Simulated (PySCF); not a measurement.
# How long does HSE06 take for CF3I?

CF3I has 5 atoms, and is taken here as neutral and with spin multiplicity 1. A run at the HSE06/ma-def2-TZVP level (194 basis functions) took 27 s in PySCF, on 1 thread of an Arm Neoverse N1. Every run below took under a minute.

Neighbour distances: C–F 1.35 Å. No bond of normal length joins CF3 and I, which come within 2.88 Å. Single points, run with PySCF 2.14.0 (with in-house routines). Settings: ma-def2-TZVP (194 functions); density fitting; core potential. Each one ran with 1 thread of an Arm Neoverse N1.
- HSE06: 27 s; energy −635.14335 hartree, HOMO–LUMO gap 2.34 eV, dipole 0.21 D
- PBE0-D3(BJ): 12 s; energy −635.11536 hartree, HOMO–LUMO gap 3.12 eV, dipole 0.19 D

Times are wall-clock times, each measured once on a host shared with other jobs, which makes it rough. The results hold for the settings shown, and need not be converged.
